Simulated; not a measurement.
# What PBE and r²SCAN cost for BiO5

The system is a crystal of composition BiO5. A run at the r²SCAN level (6 atoms, 8×8×8 k mesh) finished in 47 s, on 1 thread of an AMD EPYC 7R43 (Zen 3).

Cell: 6 atoms, space group Fmmm, edges of 7.182, 6.232 and 4.683 Å, angles of 81°, 59° and 40.1°, 17.40 Å³ per atom. Single points with forces and stress, run with an electronic-structure code. Settings: an 8×8×8 k mesh; no spin polarisation. Hardware for each run: 1 thread of an AMD EPYC 7R43 (Zen 3).

| Method | Basis | Gap (eV) | Pressure (GPa) | Largest force (eV/Å) | Wall time | Notes |
| --- | --- | --- | --- | --- | --- | --- |
| PBE | PAW, 420 eV | none | 0.0 | 0.003 | 2.6 min | also bands on a path, DOS, Bader charges, populations and fields on a grid |
| r²SCAN | PAW, 500 eV | none | −3.1 | 0.586 | 47 s |  |

No ratio is drawn from the two times, since the runs differ in settings.

The r²SCAN run was launched with `dft run input.yaml --threads 1 --pin off --max-ram 2560MiB --backend cpu --events-out ev --progress --plain --runs-dir out`.

Times are wall-clock times, each measured once on a host shared with other jobs, which makes it rough. The program was a development build of December 2026, and later builds may differ in speed. Results belong to these settings; their convergence is not shown here.
